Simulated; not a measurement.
# What HF and r²SCAN cost for Si4NH9

Si4NH9 (SMILES [SiH3]N=[SiH][SiH2][SiH3]) has 14 atoms, and is taken here as neutral and with spin multiplicity 1. A run at the r²SCAN-D4/def2-SVP level (131 basis functions) took 3.6 s, on 2 threads of an Arm Neoverse V2. Every run below took under ten seconds.

Neighbour distances: Si–Si 2.31 Å, Si–N 1.62 to 1.71 Å, Si–H 1.46 to 1.48 Å. Single points, run with an electronic-structure code. Each one ran with 2 threads of an Arm Neoverse V2.
- r²SCAN-D4 (def2-SVP, 131 functions; no search from other starts): 3.6 s; energy −1217.56318 hartree, HOMO–LUMO gap 3.02 eV
- HF (STO-3G, 50 functions): 0.28 s; energy −1201.35259 hartree

No ratio is drawn from the two times, since the runs differ in settings.

The r²SCAN-D4/def2-SVP run was launched with `dft run input.yaml --threads 2 --pin off --max-ram 4350MiB --events-out events.jsonl --progress --plain --runs-dir runs`.

Each time is the wall time of a single run on a host shared with other jobs, which makes it rough. The times of the program are those of a development build of December 2026. Unless noted, its times include a search for a lower state from other starts. The results hold for the settings shown, and need not be converged.
